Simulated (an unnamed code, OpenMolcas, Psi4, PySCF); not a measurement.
# Timings for SnTe: PBE, full CI and more

SnTe (SMILES [Sn][Te]) has 2 atoms, and is taken here as neutral and with spin multiplicity 1. A run at the full CI/STO-3G level (54 basis functions) finished in 1.8 s in the unnamed code, on 1 thread of an AMD EPYC 9R45 (Zen 5).

Neighbour distances: Sn–Te 2.54 Å. Single points, run with the unnamed code. Settings: STO-3G (54 functions). Each one ran with 1 thread of an AMD EPYC 9R45 (Zen 5).

| Method | Energy (hartree) | Correlation energy (hartree) | Wall time | Notes |
| --- | --- | --- | --- | --- |
| PBE | −12513.36053 | – | 0.98 s |  |
| revPBE | −12513.89152 | – | 1.1 s |  |
| r²SCAN | −12514.96254 | – | 2.4 s |  |
| HF | −12510.45494 | – | 0.56 s |  |
| B3LYP | −12514.58039 | – | 1.1 s |  |
| HSE06 | −12514.08344 | – | 1.4 s |  |
| ωB97X | −12514.90295 | – | 3.9 s |  |
| B2PLYP | −12513.63237 | – | 1.6 s | 36 frozen orbitals |
| MP2 | −12510.51409 | −0.05915 | 0.68 s | 36 frozen orbitals |
| RPA@PBE | −12510.56182 | −0.12066 | 1.4 s | 36 frozen orbitals |
| CCSD(T) | −12510.52847 | −0.07353 | 0.76 s | 36 frozen orbitals |
| CCSDT | −12510.52960 | −0.07466 | 1.0 s | 36 frozen orbitals |
| CCSDT(Q) | −12510.52945 | −0.07451 | 1.4 s | 36 frozen orbitals |
| CCSDTQ | −12510.52952 | −0.07458 | 20 s | 36 frozen orbitals |
| full CI | −12510.52929 | – | 1.8 s | 36 frozen orbitals |

On like hardware and at like settings, HSE06 took about 1.2 times as long as revPBE, B2PLYP about 1.5 times and RPA@PBE about 1.3 times. No ratio to revPBE is drawn for some of the others, because of different settings or a very short run. CCSDTQ lies 1.05 millihartree below CCSD(T).

The geometry is the same as above. Single points, computed with PySCF 2.14.0. Settings: STO-6G (54 functions). Hardware for each run: 1 thread of an Arm Neoverse V1.

| Method | Energy (hartree) | Correlation energy (hartree) | HOMO–LUMO gap (eV) | Dipole (D) | Notes |
| --- | --- | --- | --- | --- | --- |
| PBE | −12578.31913 | – | 2.71 | 2.74 |  |
| r²SCAN | −12579.86555 | – | 2.97 | 2.89 |  |
| PBE0 | −12578.90873 | – | 4.37 | 3.14 |  |
| B2PLYP | −12578.43095 | – | – | – | 36 frozen orbitals |
| MP2 | −12575.13432 | −0.05858 | – | – | 36 frozen orbitals |
| CISD | −12575.14041 | −0.06468 | – | – | 36 frozen orbitals |
| CCSD(T) | −12575.14957 | −0.07383 | – | – | 36 frozen orbitals |
| CCSDT(Q) | −12575.15065 | −0.07492 | – | – | 36 frozen orbitals |

CCSDT(Q) lies 1.08 millihartree below CCSD(T).

Another geometry was used too. Neighbour distances: Sn–Te 2.52 Å. Single points, computed with Psi4 1.11. Settings: def2-TZVPPD (115 functions); core potential. Each one ran with 1 thread of an AMD EPYC 7R43 (Zen 3).

| Method | Energy (hartree) | Correlation energy (hartree) | HOMO–LUMO gap (eV) | Dipole (D) | Notes |
| --- | --- | --- | --- | --- | --- |
| revPBE | −482.48201 | – | 2.60 | 2.21 | also forces |
| r²SCAN | −482.57028 | – | 2.86 | 2.27 | also forces |
| HF | −480.41408 | – | 8.23 | 3.28 | also forces |
| TPSSh | −482.22381 | – | 3.25 | 2.36 | also forces |
| DSD-PBEP86 | −481.71740 | – | – | – | 8 frozen orbitals; density fitting for correlation |
| MP2 | −481.17503 | −0.76094 | – | – | 8 frozen orbitals |
| MP3 | −481.12377 | −0.70968 | – | – | 8 frozen orbitals |
| CCSD | −481.13621 | −0.72213 | – | – | 8 frozen orbitals |

MP2 gives 105 % of the correlation energy of CCSD.

The geometry is the same as just above. Single points, computed with OpenMolcas 26.06. Settings: def2-TZVPPD (115 functions); core potential. Hardware for each run: 1 thread of an Arm Neoverse V1.

| Method | Energy (hartree) | Correlation energy (hartree) | HOMO–LUMO gap (eV) | Dipole (D) | Notes |
| --- | --- | --- | --- | --- | --- |
| PBE | −482.38210 | – | 2.58 | 2.17 | also forces |
| r²SCAN | −482.56987 | – | 2.86 | 2.27 | also forces |
| HF | −480.41408 | – | 8.23 | 3.28 | also forces |
| PBE0 | −482.40144 | – | 4.03 | 2.49 | also forces |
| B2PLYP | −482.00745 | – | – | – | 8 frozen orbitals |
| MP2 | −481.17503 | −0.76095 | – | – | 8 frozen orbitals |

The full CI/STO-3G run was launched with `dft run job.yaml --threads 1 --pin off --max-ram 2610MiB --events-out events.jsonl --progress --plain --runs-dir runs`.

Each time is the wall time of a single run on a host shared with other jobs, which makes it rough. The times of the unnamed code are those of a development build of December 2026. Unless noted, its times include a search for a lower state from other starts. Results belong to these settings; their convergence is not shown here.
